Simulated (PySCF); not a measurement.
# Timings for C4H4F2O3: revPBE, PBE0 and more

C4H4F2O3 (SMILES O=C1COC1OC(F)F) has 13 atoms, and is taken here as neutral and with spin multiplicity 1. An NMR calculation at the PBE0/pcSseg-1 level (173 basis functions) finished in 21 s in PySCF, on 1 thread of an Arm Neoverse V1. Every run below took under a minute.

Neighbour distances: C–F 1.35 to 1.36 Å, C–O 1.19 to 1.43 Å, C–C 1.51 to 1.54 Å, C–H 1.09 to 1.10 Å. NMR calculations with field gradients, computed with PySCF 2.14.0 (with in-house routines). Settings: density fitting. Each one ran with 1 thread of an Arm Neoverse V1.

| Method | Basis | Mean C shielding (ppm) | Mean H shielding (ppm) | HOMO–LUMO gap (eV) | Wall time | Notes |
| --- | --- | --- | --- | --- | --- | --- |
| revPBE | 6-311G** (186 functions) | 55.9 | 25.99 | 3.82 | 36 s | also a triplet excitation |
| B97-2 | pcseg-1 (146 functions) | 62.5 | 25.73 | 6.25 | 16 s | continuum solvent, benzene |
| PBE0 | pcSseg-1 (173 functions) | 54.0 | 25.62 | 6.55 | 21 s |  |

No ratio to revPBE/6-311G** is drawn for B97-2/pcseg-1 or PBE0/pcSseg-1, since the runs differ in settings.

Times are wall-clock times, each measured once on a shared host, where other jobs can slow it. Results belong to these settings; their convergence is not shown here.
